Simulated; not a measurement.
Li4O2 at 3 levels of theory: results, times and hardware

Li4O2 has 6 atoms, and is taken here as neutral and with spin multiplicity 3, which need not be its ground state. A run at the PBE0-D4/def2-TZVP level (118 basis functions) took 3.8 s, on 4 threads of an Arm Neoverse V1.

Neighbour distances: Li–O 1.62 to 1.78 Å, Li–Li 2.05 Å. Single points, computed with an electronic-structure code. Settings: def2-TZVP (118 functions); unrestricted; no search from other starts. Hardware for each run: 4 threads of an Arm Neoverse V1.

Method     Energy (hartree)  Wall time  Notes
PBE-D4     −180.43871        1.4 s      started from an earlier run
r²SCAN-D4  −180.58274        3.2 s      started from an earlier run
PBE0-D4    −180.42798        3.8 s

No ratio to PBE-D4 is drawn for r²SCAN-D4 or PBE0-D4, because of different settings or a start from an earlier run.

The PBE0-D4 run was launched with:
    dft run in.yaml --threads 4 --pin off --events-out ev --progress --plain --max-ram 3916MiB

Each time is the wall time of a single run on a host shared with other jobs, which makes it rough. The program was a development build of December 2026, and later builds may differ in speed. Results belong to these settings; their convergence is not shown here.
